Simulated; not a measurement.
What PBE and r²SCAN cost for LiPd2Si

The system is a crystal of composition LiPd2Si. A relaxation of cell and atoms at the r²SCAN level (4 atoms, 14×14×14 k mesh) took 41 s, on 1 thread of an Arm Neoverse V2.

Starting cell: 4 atoms, space group Fm-3m, edges of 4.177 Å, angles of 60°, 12.89 Å³ per atom. Relaxations of cell and atoms, run with an electronic-structure code. Settings: a 14×14×14 k mesh; no spin polarisation.

Method  Basis        Relaxed volume (Å³/atom)  Gap (eV)  Wall time  Hardware
PBE     PAW, 420 eV  13.18                     none      28 s       1 thread, Arm Neoverse V1
r²SCAN  PAW, 500 eV  12.86                     none      41 s       1 thread, Arm Neoverse V2

No ratio is drawn from the two times, since the runs differ in hardware and settings.

The r²SCAN run was launched with:
    dft run input.yaml --threads 1 --pin off --max-ram 2560MiB --backend cpu --events-out ev --progress --plain --runs-dir out

Each time is the wall time of a single run on a host shared with other jobs, which makes it rough. The program was a development build of December 2026, and later builds may differ in speed. Results belong to these settings; their convergence is not shown here.
